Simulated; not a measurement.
# How long does CCSD(T) take for MgBH2S?

MgBH2S (SMILES [BH2]1->[Mg][S]1) has 5 atoms, and is taken here as neutral and with spin multiplicity 2. A run at the CCSD(T)/def2-TZVP level (112 basis functions) needed 28 s, on 1 thread of an Intel Xeon Platinum 8488C (Sapphire Rapids). Every run below took under a minute.

Neighbour distances: Mg–S 2.38 Å, B–S 1.76 Å, Mg–B 2.59 Å, B–H 1.21 to 1.24 Å. Single points, computed with an electronic-structure code. Settings: unrestricted. Each one ran with 1 thread of an Intel Xeon Platinum 8488C (Sapphire Rapids).
- PBE0 (def2-TZVPD, 136 functions; also forces): 6.0 s; energy −624.08728 hartree, dipole 2.59 D
- CCSD(T) (def2-TZVP, 112 functions; 7 frozen orbitals): 28 s; energy −623.55656 hartree, correlation energy −0.50650 hartree

No ratio is drawn from the two times, since the runs differ in settings.

The CCSD(T)/def2-TZVP run was launched with `dft run input.yaml --threads 1 --pin off --max-ram 2610MiB --events-out events.jsonl --progress --plain --runs-dir runs`.

Each time is the wall time of a single run on a host shared with other jobs, which makes it rough. The program was a development build of December 2026, and later builds may differ in speed. Unless noted, its times include a search for a lower state from other starts. Results belong to these settings; their convergence is not shown here.
